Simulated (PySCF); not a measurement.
# Timings for C12H8S2: B97-2 and PBE0

C12H8S2 (SMILES c1ccc2c(c1)Sc1ccccc1S2) has 22 atoms, and is taken here as neutral and with spin multiplicity 1. An NMR calculation at the PBE0/pcSseg-1 level (292 basis functions) took 47 s in PySCF, on 2 threads of an Intel Xeon 6975P-C (Granite Rapids).

Neighbour distances: C–S 1.77 Å, C–C 1.39 to 1.40 Å, C–H 1.09 Å. NMR calculations, run with PySCF 2.14.0 (with in-house routines). Settings: pcSseg-1 (292 functions); density fitting. Hardware for each run: 2 threads of an Intel Xeon 6975P-C (Granite Rapids).
- B97-2: 37 s; mean C shielding 49.7 ppm, mean H shielding 23.99 ppm, HOMO–LUMO gap 5.05 eV
- PBE0 (also field gradients and fields on a grid): 47 s; mean C shielding 47.4 ppm, mean H shielding 23.80 ppm, HOMO–LUMO gap 5.30 eV

No ratio is drawn from the two times, since the runs differ in settings.

Times are wall-clock times, each measured once on a host shared with other jobs, which makes it rough. Results belong to these settings; their convergence is not shown here.
